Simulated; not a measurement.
# Timings for C2NSi: r²SCAN, CCSD(T) and more

C2NSi (SMILES [C+]#CN=[Si]) has 4 atoms, and is taken here with a charge of +1 and with spin multiplicity 3, which need not be its ground state. A run at the CCSD(T)/def2-TZVPP level (135 basis functions) finished in 45 s, on 2 threads of an Arm Neoverse V1. Every run below took under a minute.

Neighbour distances: Si–N 1.67 Å, C–N 1.23 Å, C–C 1.28 Å. Single points, computed with an electronic-structure code. Settings: unrestricted. Hardware for each run: 2 threads of an Arm Neoverse V1.

| Method | Basis | Energy (hartree) | Wall time | Notes |
| --- | --- | --- | --- | --- |
| r²SCAN-D4 | def2-SVP (60 functions) | −419.64956 | 1.9 s | no search from other starts |
| HF | STO-3G (24 functions) | −413.79364 | 0.52 s |  |

No ratio is drawn from the two times, since the runs differ in settings. ⟨S²⟩ of the unrestricted determinant reaches 2.98, against 2.00 for a pure spin state.

Another geometry was used too. Neighbour distances: Si–N 1.66 Å, C–N 1.22 Å, C–C 1.35 Å. Single point, computed with an electronic-structure code. Settings: def2-TZVPP (135 functions); unrestricted. CCSD(T) (8 frozen orbitals) took 45 s on 2 threads of an Arm Neoverse V1. Result: energy −419.28103 hartree, correlation energy −0.54505 hartree.

The CCSD(T)/def2-TZVPP run was launched with `dft run input.yaml --threads 2 --pin off --max-ram 4350MiB --events-out events.jsonl --progress --plain --runs-dir runs`.

Times are wall-clock times, each measured once on a shared host, where other jobs can slow it. The times of the program are those of a development build of December 2026. Unless noted, its times include a search for a lower state from other starts. The results hold for the settings shown, and need not be converged.
